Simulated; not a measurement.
# B28N26 at 3 levels of theory: results, times and hardware

The system is a supercell of composition B28N26 with a charge of −1 per cell. A run at the HSE06 level (54 atoms, 1×1×1 shifted k mesh) finished in 72 s, on 8 threads of an Arm Neoverse V1, building on an earlier run. Every run below took under five minutes.

Cell: 54 atoms, edges of 7.688 Å, angles of 60°, 5.95 Å³ per atom. Single points with forces, computed with an electronic-structure code. Settings: spin-polarised; total moment held. Each one ran with 8 threads of an Arm Neoverse V1.

| Method | Basis | k mesh | Gap (eV) | Largest force (eV/Å) | Net moment (μB) | Wall time | Notes |
| --- | --- | --- | --- | --- | --- | --- | --- |
| PBE | PAW (an earlier set), 420 eV | 2×2×2 shifted | 0.08 | 0.035 | 1.00 | 12 s | started from an earlier run; also populations, field gradients and analysis of states |
| r²SCAN | PAW (an earlier set), 500 eV | 2×2×2 shifted | 0.43 | 0.174 | 1.00 | 38 s |  |
| HSE06 | PAW (an earlier set), 420 eV | 1×1×1 shifted | 1.80 | 1.359 | 1.00 | 72 s | started from an earlier run; also populations, field gradients and analysis of states |

No ratio to PBE is drawn for r²SCAN or HSE06, since the runs differ in settings.

The HSE06 run was launched with `dft run input.yaml --threads 8 --pin off --max-ram 18841MiB --backend cpu --events-out ev --progress --plain --runs-dir out`.

Times are wall-clock times, each measured once on a shared host, where other jobs can slow it. The program was a development build of December 2026, and later builds may differ in speed. With spin, its times can include a search for a lower state. Gaps lie between the cell's highest filled and lowest empty level on the k mesh. The 1×1×1 mesh is coarse, and a denser one would cost more. The results hold for the settings shown, and need not be converged.
